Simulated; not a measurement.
# CH4CdOS: results and run times by method

CH4CdOS has 8 atoms, and is taken here as neutral and with spin multiplicity 1. A run at the CCSD(T)/def2-SVP level (97 basis functions) finished in 12 s, on 2 threads of an Arm Neoverse V1. Every run below took under a minute.

Neighbour distances include: Cd–S 2.33 Å, Cd–O 1.97 Å, C–O 1.39 Å, S–H 1.35 Å. Single points, run with an electronic-structure code. Settings: core potential. Hardware for each run: 2 threads of an Arm Neoverse V1.

| Method | Basis | Energy (hartree) | Correlation energy (hartree) | Wall time | Notes |
| --- | --- | --- | --- | --- | --- |
| MP2 | def2-TZVPP (216 functions) | −680.83775 | −1.30765 | 4.2 s | 7 frozen orbitals |
| CCSD(T) | def2-SVP (97 functions) | −680.09167 | −0.87579 | 12 s | 7 frozen orbitals |

No cost ratio is given, since the runs differ in settings.

Another geometry was used too. Neighbour distances include: Cd–S 2.40 Å, Cd–O 2.01 Å, C–O 1.39 Å, S–H 1.33 Å. Single point, computed with an electronic-structure code. Settings: def2-SVP (97 functions); no search from other starts; core potential. r²SCAN-D4 took 2.0 s on 2 threads of an Arm Neoverse V1. Result: energy −681.38856 hartree, HOMO–LUMO gap 1.75 eV.

The CCSD(T)/def2-SVP run was launched with `dft run input.yaml --threads 2 --pin off --max-ram 5220MiB --events-out events.jsonl --progress --plain --runs-dir runs`.

Times are wall-clock times, each measured once on a host shared with other jobs, which makes it rough. The times of the program are those of a development build of December 2026. Unless noted, its times include a search for a lower state from other starts. Results belong to these settings; their convergence is not shown here.
